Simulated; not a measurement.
# What PBE and HSE06 cost for Zr3TiO8

The system is a periodic cell of composition Zr3TiO8. A run at the HSE06 level (12 atoms, 4×4×4 k mesh) needed 78 s, on 8 threads of an Arm Neoverse V2. Every run below took under five minutes.

Cell: 12 atoms, space group P1, edges of 5.317, 5.081 and 5.073 Å, angles of 88.1°, 98.2° and 89°, 11.30 Å³ per atom. Single points with forces and stress, computed with an electronic-structure code. Settings: no spin polarisation.

| Method | Basis | k mesh | Gap (eV) | Pressure (GPa) | Largest force (eV/Å) | Wall time | Hardware |
| --- | --- | --- | --- | --- | --- | --- | --- |
| PBEsol | PAW (an earlier set), 420 eV | 4×4×4 | 3.20 | 0.0 | 0.003 | 4.9 s | 4 threads, Intel Xeon at 2.3 GHz |
| r²SCAN | PAW (an earlier set), 500 eV | 4×6×6 | 3.63 | 2.9 | 0.104 | 22 s | 8 threads, Intel Xeon Platinum 8259CL (Cascade Lake) |
| HSE06 | PAW (an earlier set), 420 eV | 4×4×4 | 4.88 | 0.3 | 0.270 | 78 s | 8 threads, Arm Neoverse V2 |

No ratio to PBEsol is drawn for r²SCAN or HSE06, since the runs differ in hardware and settings. The gap is 1.68 eV wider with HSE06 than with PBEsol.

Starting cell: 12 atoms, space group P1, edges of 5.251, 5.035 and 5.063 Å, angles of 90°, 11.15 Å³ per atom. Relaxations of cell and atoms, run with an electronic-structure code. Settings: a 4×4×4 k mesh; no spin polarisation.

| Method | Basis | Relaxed volume (Å³/atom) | Gap (eV) | Wall time | Hardware |
| --- | --- | --- | --- | --- | --- |
| PBE | PAW (an earlier set), 420 eV | 11.68 | 3.18 | 3.5 min | 8 threads, AMD EPYC (Zen 3) |
| r²SCAN | PAW (an earlier set), 500 eV | 11.45 | 3.66 | 61 s | 8 threads, Intel Xeon 6975P-C (Granite Rapids) |

No cost ratio is given, since the runs differ in hardware and settings.

The HSE06 run was launched with `dft run input.yaml --threads 8 --pin off --max-ram 22528MiB --backend cpu --events-out ev --progress --plain --runs-dir out`.

Each time is the wall time of a single run on a host shared with other jobs, which makes it rough. The program was a development build of December 2026, and later builds may differ in speed. Gaps are read on the k mesh, which can miss the band edges. Results belong to these settings; their convergence is not shown here.
